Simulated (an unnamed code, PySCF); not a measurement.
CH12O4Si4 at 3 levels of theory: results, times and hardware

CH12O4Si4 has 21 atoms, and is taken here as neutral and with spin multiplicity 1. An NMR calculation at the PBE0/pcSseg-1 level (241 basis functions) finished in PySCF, on 1 thread of an AMD EPYC 9R45 (Zen 5).

Neighbour distances at the start: Si–O 1.68 Å, C–O 1.42 Å, Si–H 1.46 Å, C–H 1.11 Å. Geometry optimisations, run with the unnamed code.

Method     Basis                  Energy (hartree)  Dipole (D)  Wall time  Hardware
PBE-D4     6-31G (121 functions)  −1503.12498       0.64        6.6 min    2 threads, AMD EPYC (Zen 3)
r²SCAN-D4  STO-3G (73 functions)  −1486.06563       0.83        9.8 min    2 threads, Intel Xeon at 2.5 GHz (Skylake/Cascade Lake)

No cost ratio is given, since the runs differ in hardware and settings.

Another geometry was used too. Neighbour distances: Si–O 1.64 to 1.67 Å, C–O 1.40 Å, Si–H 1.49 Å, C–H 1.10 Å. NMR calculation with field gradients, computed with PySCF 2.14.0 (with in-house routines). Settings: pcSseg-1 (241 functions); density fitting; PBE0. Result: mean C shielding 132.2 ppm, mean H shielding 26.62 ppm, HOMO–LUMO gap 8.25 eV.

The r²SCAN-D4/STO-3G run was launched with:
    dft run input.yaml --threads 2 --pin off --max-ram 3072MiB --backend cpu --events-out ev --progress --plain --runs-dir out

Times are wall-clock times, each measured once on a shared host, where other jobs can slow it. The unnamed code was a development build of December 2026, and later builds may differ in speed. Unless noted, its times include a search for a lower state from other starts. The results hold for the settings shown, and need not be converged.
